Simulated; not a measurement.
# C2H8MgSi at 2 levels of theory: results, times and hardware

C2H8MgSi (SMILES [MgH][CH2]C[SiH3]) has 12 atoms, and is taken here as neutral and with spin multiplicity 1. A run at the r²SCAN-D4/def2-SVP level (104 basis functions) took 2.2 s, on 2 threads of an Arm Neoverse V1. Every run below took under ten seconds.

Neighbour distances include: Si–C 1.90 Å, Mg–C 2.10 Å, C–C 1.53 Å, Si–H 1.47 Å. Single points, run with an electronic-structure code. Hardware for each run: 2 threads of an Arm Neoverse V1.
- r²SCAN-D4 (def2-SVP, 104 functions; no search from other starts): 2.2 s; energy −570.21105 hartree
- HF (STO-3G, 36 functions): 0.16 s; energy −562.14247 hartree

No ratio is drawn from the two times, since the runs differ in settings.

The r²SCAN-D4/def2-SVP run was launched with `dft run input.yaml --threads 2 --pin off --max-ram 4350MiB --events-out events.jsonl --progress --plain --runs-dir runs`.

Times are wall-clock times, each measured once on a shared host, where other jobs can slow it. The times of the program are those of a development build of December 2026. Unless noted, its times include a search for a lower state from other starts. Results belong to these settings; their convergence is not shown here.
